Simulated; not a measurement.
CAlF at 11 levels of theory: results, times and hardware

CAlF has 3 atoms, and is taken here with a charge of +1 and with spin multiplicity 2. A run at the CCSD(T)/def2-QZVPP level (184 basis functions) finished in 74 s, on 4 threads of an AMD EPYC 9R45 (Zen 5). Every run below took under five minutes.

Neighbour distances: Al–C 1.93 Å, C–F 1.28 Å. Single points, computed with an electronic-structure code.

Method    Basis                       Energy (hartree)  Correlation energy (hartree)  Wall time  Hardware                                            Notes
LDA       cc-pVDZ (46 functions)      −377.88815        –                             3.0 s      1 thread, Arm Neoverse V1                           unrestricted
PBE       cc-pVDZ (46 functions)      −379.66336        –                             7.5 s      1 thread, Arm Neoverse V1                           unrestricted
r²SCAN    cc-pVDZ (46 functions)      −379.84452        –                             20 s       1 thread, Arm Neoverse V1                           unrestricted
HF        cc-pVDZ (46 functions)      −378.83353        –                             2.1 s      1 thread, Arm Neoverse V1                           unrestricted
HSE06     cc-pVDZ (46 functions)      −379.66694        –                             7.0 s      1 thread, Arm Neoverse V1                           unrestricted
PBE0      cc-pVDZ (46 functions)      −379.67802        –                             6.5 s      1 thread, Arm Neoverse V1                           unrestricted
ωB97M-V   cc-pVDZ (46 functions)      −379.88635        –                             15 s       1 thread, Arm Neoverse V1                           unrestricted
B2PLYP    cc-pVDZ (46 functions)      −379.70568        –                             11 s       1 thread, Arm Neoverse V1                           7 frozen orbitals; unrestricted
RPA@PBE   cc-pVDZ (46 functions)      −379.31954        −0.53411                      12 s       1 thread, Arm Neoverse V1                           7 frozen orbitals; unrestricted
CCSD(T)   cc-pVDZ (46 functions)      −379.17111        −0.33758                      16 s       1 thread, Arm Neoverse V1                           7 frozen orbitals; unrestricted
CCSD(T)   def2-TZVPP (104 functions)  −379.31395        −0.42145                      18 s       1 × NVIDIA H100 + 2 threads, AMD EPYC 7R13 (Zen 3)  7 frozen orbitals; unrestricted
CCSD(T)   def2-QZVPP (184 functions)  −379.35809        −0.45297                      74 s       4 threads, AMD EPYC 9R45 (Zen 5)                    7 frozen orbitals; unrestricted
CCSDT(Q)  cc-pVDZ (46 functions)      −379.17626        −0.36946                      80 s       1 thread, Arm Neoverse V1                           7 frozen orbitals; restricted open-shell

No ratio to PBE/cc-pVDZ is drawn for the higher levels, because of different hardware or settings or searches for a lower state. ⟨S²⟩ of the unrestricted determinant reaches 1.60, against 0.75 for a pure spin state. The T1 diagnostic reaches 0.070, so coupled cluster is less dependable here than usual.

The CCSD(T)/def2-QZVPP run was launched with:
    dft run in.yaml --threads 4 --pin off --events-out ev --progress --plain --max-ram 9574MiB

Each time is the wall time of a single run on a shared host, where other jobs can slow it. Other jobs may have used the GPU too. The program was a development build of December 2026, and later builds may differ in speed. Unless noted, its times include a search for a lower state from other starts. Results belong to these settings; their convergence is not shown here.
